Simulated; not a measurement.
# How long does HSE06 take for Al48SiN46?

The system is a supercell of composition Al48SiN46 with a charge of −1 per cell. A run at the HSE06 level (95 atoms, 1×1×1 shifted k mesh) finished in 39 s, on one NVIDIA H100 GPU and 4 threads of an AMD EPYC 7R13 (Zen 3), building on an earlier run. Every run below took under a minute.

Cell: 95 atoms, edges of 10.842, 10.842 and 10.035 Å, angles of 90°, 90° and 120°, 10.75 Å³ per atom. Single points with forces, run with an electronic-structure code. Settings: a 1×1×1 shifted k mesh; spin-polarised; total moment held. Hardware for each run: one NVIDIA H100 GPU and 4 threads of an AMD EPYC 7R13 (Zen 3).
- PBE (plane waves to 420 eV with PAW (an earlier set); started from an earlier run): 4.8 s; gap 0.81 eV, largest force 0.025 eV/Å, net moment 1.00 μB
- r²SCAN (plane waves to 500 eV with PAW (an earlier set)): 5.3 s; gap 1.44 eV, largest force 0.200 eV/Å, net moment 1.00 μB
- HSE06 (plane waves to 420 eV with PAW (an earlier set); started from an earlier run; also populations, field gradients and analysis of states): 39 s; gap 1.67 eV, largest force 0.261 eV/Å, net moment 1.00 μB

No ratio to PBE is drawn for r²SCAN or HSE06, since the runs differ in settings. From PBE to HSE06 the gap goes from 0.81 to 1.67 eV.

Times are wall-clock times, each measured once on a shared host, where other jobs can slow it. Other jobs may have used the GPU too. The times of the program are those of a development build of December 2026. With spin, its times can include a search for a lower state. Gaps lie between the cell's highest filled and lowest empty level on the k mesh. Results belong to these settings; their convergence is not shown here.
